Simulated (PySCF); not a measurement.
# Timings for C6H12N: PBE and PBE0

C6H12N (SMILES C#CC[N+](C)(C)C) has 19 atoms, and is taken here with a charge of +1 and with spin multiplicity 1. An NMR calculation at the PBE0/pcSseg-1 level (179 basis functions) took 40 s in PySCF, on 1 thread of an Arm Neoverse N1. Every run below took under a minute.

Neighbour distances: C–N 1.47 to 1.50 Å, C–C 1.20 to 1.45 Å, C–H 1.05 to 1.09 Å. NMR calculations, run with PySCF 2.14.0 (with in-house routines). Settings: density fitting.
- PBE (ANO-RCC-VDZP, 158 functions; continuum solvent, chloroform): 42 s on 1 thread of an Arm Neoverse V1; mean C shielding 125.6 ppm, mean H shielding 28.26 ppm, HOMO–LUMO gap 6.12 eV
- PBE0 (pcSseg-1, 179 functions; also field gradients): 40 s on 1 thread of an Arm Neoverse N1; mean C shielding 122.5 ppm, mean H shielding 28.36 ppm, HOMO–LUMO gap 8.22 eV

No ratio is drawn from the two times, since the runs differ in hardware and settings.

Times are wall-clock times, each measured once on a shared host, where other jobs can slow it. Results belong to these settings; their convergence is not shown here.
